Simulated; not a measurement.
# What PBE and CCSD(T) cost for ZnH2BrCl

ZnH2BrCl has 5 atoms, and is taken here as neutral and with spin multiplicity 1. A run at the CCSD(T)/def2-TZVPP level (182 basis functions) finished in 15 s, on 4 threads of an Arm Neoverse V2. Every run below took under a minute.

Neighbour distances: Zn–Br 3.02 Å, Zn–Cl 2.12 Å, Br–H 1.42 Å, Zn–H 1.53 Å. The geometry need not be a minimum. Single points, run with an electronic-structure code. Each one ran with 4 threads of an Arm Neoverse V2.

| Method | Basis | Energy (hartree) | Correlation energy (hartree) | HOMO–LUMO gap (eV) | Wall time | Notes |
| --- | --- | --- | --- | --- | --- | --- |
| BLYP-D4 | def2-TZVPP (182 functions) | −4815.12746 | – | – | 1.1 s |  |
| PBE-D4 | def2-TZVPP (182 functions) | −4814.17278 | – | – | 1.1 s |  |
| B97M-V | def2-TZVPP (182 functions) | −4814.08205 | – | – | 4.9 s |  |
| r²SCAN-D4 | def2-TZVPP (182 functions) | −4814.95856 | – | – | 2.6 s |  |
| HF | STO-3G (47 functions) | −4757.65030 | – | – | 0.80 s |  |
| B3LYP-D4 | def2-TZVPP (182 functions) | −4815.12105 | – | – | 1.6 s |  |
| PBE0-D4 | def2-TZVPP (182 functions) | −4814.31924 | – | 7.71 | 1.9 s |  |
| ωB97M-V | def2-TZVPP (182 functions) | −4814.74659 | – | – | 4.9 s |  |
| B2PLYP | def2-TZVPP (182 functions) | −4814.22092 | – | – | 2.8 s | 23 frozen orbitals |
| MP2 | def2-QZVPP (319 functions) | −4812.41905 | −1.36649 | – | 8.0 s | 23 frozen orbitals |
| RPA@PBE | def2-TZVPP (182 functions) | −4812.28845 | −1.40733 | – | 2.3 s | 23 frozen orbitals |
| CCSD(T) | def2-TZVPP (182 functions) | −4811.95392 | −1.00578 | – | 15 s | 23 frozen orbitals |

With matching settings and hardware, B2PLYP/def2-TZVPP took about 2.6 times as long as PBE-D4/def2-TZVPP, RPA@PBE/def2-TZVPP about 2.2 times and CCSD(T)/def2-TZVPP about 14 times. No ratio to PBE-D4/def2-TZVPP is drawn for MP2/def2-QZVPP, since the runs differ in settings.

The CCSD(T)/def2-TZVPP run was launched with `dft run in.yaml --threads 4 --pin off --events-out ev --progress --plain --max-ram 9574MiB`.

Times are wall-clock times, each measured once on a host shared with other jobs, which makes it rough. The program was a development build of December 2026, and later builds may differ in speed. Unless noted, its times include a search for a lower state from other starts. The results hold for the settings shown, and need not be converged.
